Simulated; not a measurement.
# How long does B3LYP take for Si4H10O12?

Si4H10O12 has 26 atoms, and is taken here as neutral and with spin multiplicity 1. A geometry optimisation at the B3LYP/def2-tzvp level (580 basis functions) finished in 8.4 min, on 12 threads of an Arm Neoverse V2.

Neighbour distances at the start: Si–O 1.63 Å, Si–H 1.48 Å, O–H 0.96 Å. Geometry optimisations, run with an electronic-structure code. Settings: def2-tzvp (580 functions).

| Method | Energy (hartree) | Dipole (D) | Wall time | Hardware |
| --- | --- | --- | --- | --- |
| PBE | −2066.43510 | 2.08 | 2.9 min | 12 threads, Intel Xeon Platinum 8488C (Sapphire Rapids) |
| B3LYP | −2068.07156 | 1.78 | 8.4 min | 12 threads, Arm Neoverse V2 |

No cost ratio is given, since the runs differ in hardware.

The B3LYP run was launched with `dft run input.yaml --threads 12 --pin off --max-ram 12288MiB --backend cpu --events-out ev --progress --plain --runs-dir out`.

Each time is the wall time of a single run on a shared host, where other jobs can slow it. The program was a development build of December 2026, and later builds may differ in speed. Unless noted, its times include a search for a lower state from other starts. Results belong to these settings; their convergence is not shown here.
